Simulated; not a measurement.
# What PBE and PBE0 cost for CH2AlF3

CH2AlF3 has 7 atoms, and is taken here as neutral and with spin multiplicity 3, which need not be its ground state. A run at the PBE0-D4/def2-TZVP level (173 basis functions) took 11 s, on 4 threads of an Intel Xeon Platinum 8259CL (Cascade Lake).

Neighbour distances: Al–C 2.03 Å, C–F 1.36 to 1.38 Å, Al–H 1.59 Å. Single points, run with an electronic-structure code. Settings: def2-TZVP (173 functions); unrestricted; no search from other starts. Each one ran with 4 threads of an Intel Xeon Platinum 8259CL (Cascade Lake).

| Method | Energy (hartree) | Wall time | Notes |
| --- | --- | --- | --- |
| PBE-D4 | −580.78033 | 3.4 s | started from an earlier run |
| r²SCAN-D4 | −581.06658 | 12 s | started from an earlier run |
| PBE0-D4 | −580.78192 | 11 s |  |

No ratio to PBE-D4 is drawn for r²SCAN-D4 or PBE0-D4, because of different settings or a start from an earlier run.

The PBE0-D4 run was launched with `dft run in.yaml --threads 4 --pin off --events-out ev --progress --plain --max-ram 3916MiB`.

Each time is the wall time of a single run on a shared host, where other jobs can slow it. The program was a development build of December 2026, and later builds may differ in speed. The results hold for the settings shown, and need not be converged.
